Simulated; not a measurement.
How long does B2PLYP take for C2H7SSi?

C2H7SSi (SMILES C[SiH](C)[S]) has 11 atoms, and is taken here as neutral and with spin multiplicity 4, which need not be its ground state. A run at the B2PLYP/6-31G* level (78 basis functions) took 16 s, on 4 threads of an Arm Neoverse V2.

Neighbour distances: Si–S 2.13 Å, Si–C 1.87 Å, Si–H 1.49 Å, C–H 1.09 Å. Single points, computed with an electronic-structure code. Hardware for each run: 4 threads of an Arm Neoverse V2.

Method  Basis                      Energy (hartree)  Wall time  Notes
PBE0    def2-SVPD (147 functions)  −768.80290        17 s       restricted open-shell; scalar-relativistic
B2PLYP  6-31G* (78 functions)      −767.44927        16 s       12 frozen orbitals; unrestricted; also forces

No cost ratio is given, since the runs differ in settings.

The B2PLYP/6-31G* run was launched with:
    dft run in.yaml --threads 4 --pin off --events-out ev --progress --plain --max-ram 10444MiB

Each time is the wall time of a single run on a shared host, where other jobs can slow it. The program was a development build of December 2026, and later builds may differ in speed. Unless noted, its times include a search for a lower state from other starts. Results belong to these settings; their convergence is not shown here.
